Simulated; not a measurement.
# What r²SCAN and PBE0 cost for ZrH3Se3Cl

ZrH3Se3Cl (SMILES [Cl][Zr]([SeH])([SeH])[SeH]) has 8 atoms, and is taken here as neutral and with spin multiplicity 3, which need not be its ground state. A run at the PBE0/def2-SVPD level (208 basis functions) finished in 2.2 min, on 2 threads of an Arm Neoverse V1. Every run below took under five minutes.

Neighbour distances: Zr–Se 2.59 to 2.60 Å, Zr–Cl 2.27 Å, Se–H 1.44 to 1.45 Å. Single points, computed with an electronic-structure code. Settings: unrestricted. Each run used 2 threads of an Arm Neoverse V1.

| Method | Basis | Energy (hartree) | Wall time | Notes |
| --- | --- | --- | --- | --- |
| r²SCAN-D4 | def2-SVP (160 functions) | −7712.80685 | 19 s | no search from other starts; core potential |
| HF | STO-3G (93 functions) | −11080.44239 | 30 s |  |

No cost ratio is given, since the runs differ in settings.

Another geometry was used too. Neighbour distances: Zr–Se 2.55 to 2.56 Å, Zr–Cl 2.33 Å, Se–H 1.48 Å. Single point, run with an electronic-structure code. Settings: def2-SVPD (208 functions); unrestricted; core potential. PBE0 took 2.2 min on 2 threads of an Arm Neoverse V1. Result: energy −7711.79031 hartree.

The PBE0/def2-SVPD run was launched with `dft run input.yaml --threads 2 --pin off --max-ram 6090MiB --events-out events.jsonl --progress --plain --runs-dir runs`.

Times are wall-clock times, each measured once on a host shared with other jobs, which makes it rough. The program was a development build of December 2026, and later builds may differ in speed. Unless noted, its times include a search for a lower state from other starts. Results belong to these settings; their convergence is not shown here.
